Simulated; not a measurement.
# What HF and r²SCAN cost for C3H2FMg

C3H2FMg has 7 atoms, and is taken here with a charge of +1 and with spin multiplicity 1. A run at the r²SCAN-D4/def2-SVP level (84 basis functions) finished in 2.3 s, on 1 thread of an Arm Neoverse V2. Every run below took under ten seconds.

Neighbour distances include: Mg–F 2.38 Å, Mg–C 2.07 Å, C–F 1.40 Å, C–C 1.33 to 1.45 Å. Single points, computed with an electronic-structure code. Hardware for each run: 1 thread of an Arm Neoverse V2.

| Method | Basis | Energy (hartree) | Wall time | Notes |
| --- | --- | --- | --- | --- |
| r²SCAN-D4 | def2-SVP (84 functions) | −414.68673 | 2.3 s | no search from other starts |
| HF | STO-3G (31 functions) | −408.24301 | 0.14 s |  |

No ratio is drawn from the two times, since the runs differ in settings.

The r²SCAN-D4/def2-SVP run was launched with `dft run input.yaml --threads 1 --pin off --max-ram 2610MiB --events-out events.jsonl --progress --plain --runs-dir runs`.

Each time is the wall time of a single run on a shared host, where other jobs can slow it. The program was a development build of December 2026, and later builds may differ in speed. Unless noted, its times include a search for a lower state from other starts. The results hold for the settings shown, and need not be converged.
